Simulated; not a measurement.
# AlBGeH5SF at 11 levels of theory: results, times and hardware

AlBGeH5SF (SMILES [F][Al]([SH])[BH][GeH3]) has 10 atoms, and is taken here as neutral and with spin multiplicity 1. A run at the CCSD(T)/def2-TZVPP level (264 basis functions) took 4.3 min, on 4 threads of an Arm Neoverse V1.

Neighbour distances include: B–Ge 2.06 Å, Al–S 2.18 Å, Al–F 1.65 Å, Al–B 2.11 Å. Single points, computed with an electronic-structure code. Each run used 4 threads of an Arm Neoverse V1.

| Method | Basis | Energy (hartree) | Correlation energy (hartree) | HOMO–LUMO gap (eV) | Dipole (D) | Wall time | Notes |
| --- | --- | --- | --- | --- | --- | --- | --- |
| BLYP-D4 | def2-TZVPP (264 functions) | −2845.52012 | – | 2.58 | – | 2.8 s |  |
| revPBE-D4 | def2-TZVPP (264 functions) | −2845.16439 | – | 2.58 | – | 2.6 s |  |
| B97M-V | def2-TZVPP (264 functions) | −2844.90752 | – | 2.99 | – | 11 s |  |
| r²SCAN-D4 | def2-TZVPP (264 functions) | −2845.35558 | – | 3.03 | 2.19 | 6.5 s | also forces |
| HSE06-D4 | def2-TZVPP (264 functions) | −2844.81215 | – | 3.81 | – | 4.8 s |  |
| LC-ωPBE | def2-TZVPP (264 functions) | −2844.92946 | – | 9.49 | – | 3.6 s |  |
| PBE0-D4 | def2-TZVPP (264 functions) | −2844.83190 | – | 4.59 | – | 4.4 s |  |
| B2PLYP | def2-TZVPP (264 functions) | −2844.78223 | – | – | – | 8.0 s | 21 frozen orbitals |
| MP2 | def2-QZVPP (493 functions) | −2843.25061 | −1.17226 | – | – | 30 s | 21 frozen orbitals |
| RPA@PBE | def2-TZVPP (264 functions) | −2843.35803 | −1.42466 | – | – | 6.5 s | 21 frozen orbitals |
| CCSD(T) | def2-TZVPP (264 functions) | −2842.95041 | −0.93839 | – | – | 4.3 min | 21 frozen orbitals |

On like hardware and at like settings, B2PLYP/def2-TZVPP took about 2.9 times as long as BLYP-D4/def2-TZVPP, RPA@PBE/def2-TZVPP about 2.4 times and CCSD(T)/def2-TZVPP about 94 times. No ratio to BLYP-D4/def2-TZVPP is drawn for r²SCAN-D4/def2-TZVPP or MP2/def2-QZVPP, since the runs differ in settings.

The CCSD(T)/def2-TZVPP run was launched with `dft run in.yaml --threads 4 --pin off --events-out ev --progress --plain --max-ram 10444MiB`.

Each time is the wall time of a single run on a host shared with other jobs, which makes it rough. The program was a development build of December 2026, and later builds may differ in speed. Unless noted, its times include a search for a lower state from other starts. Results belong to these settings; their convergence is not shown here.
